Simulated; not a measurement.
# The cost of calculations on C51H35F3O13S6

C51H35F3O13S6 has 108 atoms, and is taken here with a charge of +1 and with spin multiplicity 2. A run at the PBE0-D4/def2-SVP level (1221 basis functions) needed 30 s, on one NVIDIA H100 GPU and 11 threads of an AMD EPYC 7R13 (Zen 3). Every run below took under a minute.

Neighbour distances include: C–S 1.75 to 1.76 Å, C–F 1.32 to 1.35 Å, C–O 1.36 to 1.43 Å, C–C 1.35 to 1.52 Å. Single points, computed with an electronic-structure code. Settings: def2-SVP (1221 functions); unrestricted; no search from other starts; density fitting. Hardware for each run: one NVIDIA H100 GPU and 11 threads of an AMD EPYC 7R13 (Zen 3).

| Method | Energy (hartree) | Wall time | Notes |
| --- | --- | --- | --- |
| PBE-D4 | −5623.14395 | 13 s | started from an earlier run |
| PBE0-D4 | −5623.40720 | 30 s |  |

No cost ratio is given, since the runs differ in settings.

The PBE0-D4 run was launched with `dft run in.yaml --threads 11 --pin off --events-out ev --progress --plain --max-ram 174080MiB --backend cuda --devices 0, --max-vram 75GiB`.

Each time is the wall time of a single run on a shared host, where other jobs can slow it. The times of the program are those of a development build of December 2026. Results belong to these settings; their convergence is not shown here.
